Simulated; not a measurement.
# How long does CCSD(T) take for C2H3AlSn?

C2H3AlSn (SMILES C=[C]1[AlH][Sn]1) has 7 atoms, and is taken here as neutral and with spin multiplicity 1. A run at the CCSD(T)/def2-SVP level (87 basis functions) needed 9.0 s, on 1 thread of an Intel Xeon Platinum 8259CL (Cascade Lake).

Neighbour distances include: Al–Sn 2.61 Å, Sn–C 2.10 Å, Al–C 2.03 Å, C–C 1.35 Å. Single points, run with an electronic-structure code. Settings: core potential. Each run used 1 thread of an Intel Xeon Platinum 8259CL (Cascade Lake).
- PBE0 (def2-TZVPD, 200 functions; also forces): 15 s; energy −534.50990 hartree, HOMO–LUMO gap 4.26 eV, dipole 0.34 D
- MP2 (def2-TZVPP, 196 functions; 11 frozen orbitals): 13 s; energy −533.41814 hartree, correlation energy −0.72019 hartree
- CCSD(T) (def2-SVP, 87 functions; 11 frozen orbitals): 9.0 s; energy −533.00600 hartree, correlation energy −0.48853 hartree

No ratio to PBE0/def2-TZVPD is drawn for MP2/def2-TZVPP or CCSD(T)/def2-SVP, since the runs differ in settings.

Another geometry was used too. Neighbour distances include: Al–Sn 2.51 Å, Sn–C 2.09 Å, Al–C 2.15 Å, C–C 1.32 Å. Single point, run with an electronic-structure code. Settings: def2-SVP (87 functions); no search from other starts; core potential. r²SCAN-D4 took 2.9 s on 1 thread of an Intel Xeon Platinum 8259CL (Cascade Lake). Result: energy −534.53586 hartree.

The CCSD(T)/def2-SVP run was launched with `dft run input.yaml --threads 1 --pin off --max-ram 2610MiB --events-out events.jsonl --progress --plain --runs-dir runs`.

Each time is the wall time of a single run on a shared host, where other jobs can slow it. The times of the program are those of a development build of December 2026. Unless noted, its times include a search for a lower state from other starts. Results belong to these settings; their convergence is not shown here.
